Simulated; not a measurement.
Timings for CH3BClF: PBE, CCSD(T) and more

CH3BClF has 7 atoms, and is taken here as neutral and with spin multiplicity 1. A run at the CCSD(T)/def2-TZVPP level (177 basis functions) finished in 47 s, on 2 threads of an Arm Neoverse V1.

Neighbour distances: B–F 1.27 Å, B–C 1.38 Å, Cl–H 1.32 Å, C–H 1.08 Å. No bond of normal length joins CH2BF and HCl, which come within 2.05 Å. Single points, run with an electronic-structure code. Each one ran with 2 threads of an Arm Neoverse V1.

Method     Basis                       Energy (hartree)  Correlation energy (hartree)  HOMO–LUMO gap (eV)  Wall time  Notes
LDA        def2-TZVPP (177 functions)  −622.09873        –                             –                   1.1 s
PBE-D4     def2-TZVPP (177 functions)  −624.50817        –                             –                   1.7 s
B97M-V     def2-TZVPP (177 functions)  −624.74312        –                             –                   7.0 s
r²SCAN-D4  def2-TZVPP (177 functions)  −624.77049        –                             –                   3.5 s
B3LYP-D4   def2-TZVPP (177 functions)  −624.91620        –                             –                   2.4 s
PBE0-D4    def2-TZVPP (177 functions)  −624.55263        –                             6.18                2.5 s
ωB97M-V    def2-TZVPP (177 functions)  −624.80134        –                             –                   7.5 s
PBE-QIDH   def2-TZVPP (177 functions)  −624.44204        –                             –                   3.9 s      8 frozen orbitals
MP2        def2-QZVPP (331 functions)  −624.10755        −0.77290                      –                   13 s       8 frozen orbitals
RPA@PBE    def2-TZVPP (177 functions)  −624.41853        −1.14733                      –                   3.7 s      8 frozen orbitals
CCSD(T)    def2-TZVPP (177 functions)  −624.08778        −0.77377                      –                   47 s       8 frozen orbitals

With matching settings and hardware, PBE-QIDH/def2-TZVPP took about 2.3 times as long as PBE-D4/def2-TZVPP, RPA@PBE/def2-TZVPP about 2.1 times and CCSD(T)/def2-TZVPP about 27 times. No ratio to PBE-D4/def2-TZVPP is drawn for MP2/def2-QZVPP, since the runs differ in settings.

The CCSD(T)/def2-TZVPP run was launched with:
    dft run in.yaml --threads 2 --pin off --events-out ev --progress --plain --max-ram 4352MiB

Times are wall-clock times, each measured once on a host shared with other jobs, which makes it rough. The program was a development build of December 2026, and later builds may differ in speed. Unless noted, its times include a search for a lower state from other starts. Results belong to these settings; their convergence is not shown here.
